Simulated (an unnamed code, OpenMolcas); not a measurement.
# SnSiH4ClF at 11 levels of theory: results, times and hardware

SnSiH4ClF has 8 atoms, and is taken here with a charge of +1 and with spin multiplicity 2. A run at the CCSD(T)/def2-SVP level (96 basis functions) needed 6.2 min in the unnamed code, on 1 thread of an Arm Neoverse N1.

Neighbour distances include: Sn–Cl 2.33 Å, Sn–Si 2.56 Å, Sn–F 1.92 Å, Sn–H 1.70 Å. Single points, computed with the unnamed code. Settings: def2-SVP (96 functions); unrestricted; core potential. Each one ran with 1 thread of an Arm Neoverse N1.

| Method | Energy (hartree) | Correlation energy (hartree) | Wall time | Notes |
| --- | --- | --- | --- | --- |
| PBE | −1065.17105 | – | 34 s |  |
| SVWN5 | −1061.96949 | – | 17 s |  |
| r²SCAN | −1065.59117 | – | 86 s |  |
| HF | −1062.91493 | – | 61 s |  |
| B3LYP | −1065.71264 | – | 47 s |  |
| BHLYP | −1065.48336 | – | 62 s |  |
| PBE0 | −1065.23551 | – | 55 s |  |
| B2PLYP | −1064.97123 | – | 76 s | 15 frozen orbitals |
| MP2 | −1063.43728 | −0.52235 | 47 s | 15 frozen orbitals |
| RPA@PBE | −1063.76125 | −0.91761 | 63 s | 15 frozen orbitals |
| CCSD(T) | −1063.50201 | −0.58709 | 6.2 min | 15 frozen orbitals |

No ratio to PBE is drawn for the higher levels, because of different settings or searches for a lower state. MP2 gives 89 % of the correlation energy of CCSD(T).

The geometry is the same as above. Single points, computed with OpenMolcas 26.06. Settings: def2-SVP (96 functions); unrestricted; core potential. Each one ran with 1 thread of an AMD EPYC 7R43 (Zen 3).

| Method | Energy (hartree) |
| --- | --- |
| PBE | −1065.17106 |
| r²SCAN | −1065.59114 |
| HF | −1062.91493 |
| B3LYP | −1065.71264 |

The CCSD(T) run was launched with `dft run input.yaml --threads 1 --pin off --max-ram 3480MiB --events-out events.jsonl --progress --plain --runs-dir runs`.

Each time is the wall time of a single run on a shared host, where other jobs can slow it. The unnamed code was a development build of December 2026, and later builds may differ in speed. Unless noted, its times include a search for a lower state from other starts. Results belong to these settings; their convergence is not shown here.
